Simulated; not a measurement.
# The cost of calculations on CH5SiTe

CH5SiTe (SMILES C1[SiH2][TeH+]1) has 8 atoms, and is taken here with a charge of +1 and with spin multiplicity 1. A run at the CCSD(T)/def2-TZVP level (148 basis functions) finished in 25 s, on 2 threads of an Intel Xeon at 2.7 GHz.

Neighbour distances include: Si–Te 2.70 Å, C–Te 2.22 Å, Si–C 1.87 Å, Te–H 1.63 Å. Single points, run with an electronic-structure code. Each run used 2 threads of an Intel Xeon at 2.7 GHz.
- r²SCAN-D4 (def2-SVP, 83 functions; no search from other starts; core potential): 1.1 s; energy −598.25756 hartree
- HF (STO-3G, 46 functions): 0.40 s; energy −6872.85534 hartree

No ratio is drawn from the two times, since the runs differ in settings.

Another geometry was used too. Neighbour distances include: Si–Te 2.59 Å, C–Te 2.23 Å, Si–C 1.84 Å, Te–H 1.67 Å. Single point, computed with an electronic-structure code. Settings: def2-TZVP (148 functions); core potential. CCSD(T) (10 frozen orbitals) took 25 s on 2 threads of an Intel Xeon at 2.7 GHz. Result: energy −597.23555 hartree, correlation energy −0.76950 hartree.

The CCSD(T)/def2-TZVP run was launched with `dft run input.yaml --threads 2 --pin off --max-ram 4350MiB --events-out events.jsonl --progress --plain --runs-dir runs`.

Each time is the wall time of a single run on a shared host, where other jobs can slow it. The times of the program are those of a development build of December 2026. Unless noted, its times include a search for a lower state from other starts. The results hold for the settings shown, and need not be converged.
